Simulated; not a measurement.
# BGe2H4Cl at 2 levels of theory: results, times and hardware

BGe2H4Cl has 8 atoms, and is taken here as neutral and with spin multiplicity 1. A run at the r²SCAN-D4/def2-SVP level (116 basis functions) finished in 1.9 s, on 2 threads of an Arm Neoverse V2. Every run below took under ten seconds.

Neighbour distances include: Ge–Ge 2.64 Å, Ge–Cl 2.28 Å, B–Ge 2.22 to 2.54 Å, B–Cl 1.87 Å. Single points, computed with an electronic-structure code. Hardware for each run: 2 threads of an Arm Neoverse V2.
- r²SCAN-D4 (def2-SVP, 116 functions; no search from other starts): 1.9 s; energy −4640.69233 hartree
- HF (STO-3G, 54 functions): 0.33 s; energy −4584.67393 hartree

No ratio is drawn from the two times, since the runs differ in settings.

The r²SCAN-D4/def2-SVP run was launched with `dft run input.yaml --threads 2 --pin off --max-ram 4350MiB --events-out events.jsonl --progress --plain --runs-dir runs`.

Times are wall-clock times, each measured once on a host shared with other jobs, which makes it rough. The program was a development build of December 2026, and later builds may differ in speed. Unless noted, its times include a search for a lower state from other starts. Results belong to these settings; their convergence is not shown here.
